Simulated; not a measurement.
What PBE and BCCD cost for WSiH2

WSiH2 has 4 atoms, and is taken here as neutral and with spin multiplicity 3, which need not be its ground state. A run at the BCCD/def2-SVP level (60 basis functions) needed 13 s, on 1 thread of an Arm Neoverse V2. Every run below took under five minutes.

Neighbour distances: W–Si 2.32 Å, Si–H 1.49 Å. Single points, computed with an electronic-structure code. Settings: core potential.

Method            Basis                       Energy (hartree)  Correlation energy (hartree)  Wall time  Hardware                                            Notes
PBE               def2-TZVPP (126 functions)  −357.50409        –                             19 s       1 × NVIDIA H100 + 2 threads, AMD EPYC 7R13 (Zen 3)  unrestricted
r²SCAN            def2-TZVPP (126 functions)  −357.62813        –                             23 s       1 × NVIDIA H100 + 2 threads, AMD EPYC 7R13 (Zen 3)  unrestricted
HF                def2-TZVPP (126 functions)  −356.37405        –                             58 s       1 thread, AMD EPYC 7R13 (Zen 3)                     unrestricted
B3LYP             def2-TZVPP (126 functions)  −357.66147        –                             25 s       1 × NVIDIA H100 + 2 threads, AMD EPYC 7R13 (Zen 3)  unrestricted
HSE06             def2-TZVPP (126 functions)  −357.47385        –                             24 s       1 × NVIDIA H100 + 2 threads, AMD EPYC 7R13 (Zen 3)  unrestricted
ωB97M-V           def2-TZVPP (126 functions)  −357.48509        –                             36 s       1 × NVIDIA H100 + 2 threads, AMD EPYC 7R13 (Zen 3)  unrestricted
B2PLYP            def2-TZVPP (126 functions)  −357.28792        –                             51 s       1 × NVIDIA H100 + 2 threads, AMD EPYC 7R13 (Zen 3)  9 frozen orbitals; unrestricted
MP2               def2-SVP (60 functions)     −356.44276        −0.18262                      14 s       1 thread, Arm Neoverse V2                           9 frozen orbitals; unrestricted
RPA@PBE           def2-TZVPP (126 functions)  −356.83009        −0.51648                      22 s       1 × NVIDIA H100 + 2 threads, AMD EPYC 7R13 (Zen 3)  9 frozen orbitals; unrestricted
SC-NEVPT2(10,10)  def2-SVP (60 functions)     −356.44613        –                             89 s       1 thread, Arm Neoverse V2                           frozen core; restricted open-shell
BCCD              def2-SVP (60 functions)     −356.48873        −0.22860                      13 s       1 thread, Arm Neoverse V2                           9 frozen orbitals; unrestricted; no search from other starts

No ratio to PBE/def2-TZVPP is drawn for the higher levels, because of different hardware or settings or searches for a lower state. ⟨S²⟩ of the unrestricted determinant reaches 3.61, against 2.00 for a pure spin state. The T1 diagnostic reaches 0.093, so coupled cluster is less dependable here than usual.

The BCCD/def2-SVP run was launched with:
    dft run in.yaml --threads 1 --pin off --events-out ev --progress --plain --max-ram 2393MiB

Each time is the wall time of a single run on a host shared with other jobs, which makes it rough. Other jobs may have used the GPU too. The times of the program are those of a development build of December 2026. Unless noted, its times include a search for a lower state from other starts. The results hold for the settings shown, and need not be converged.
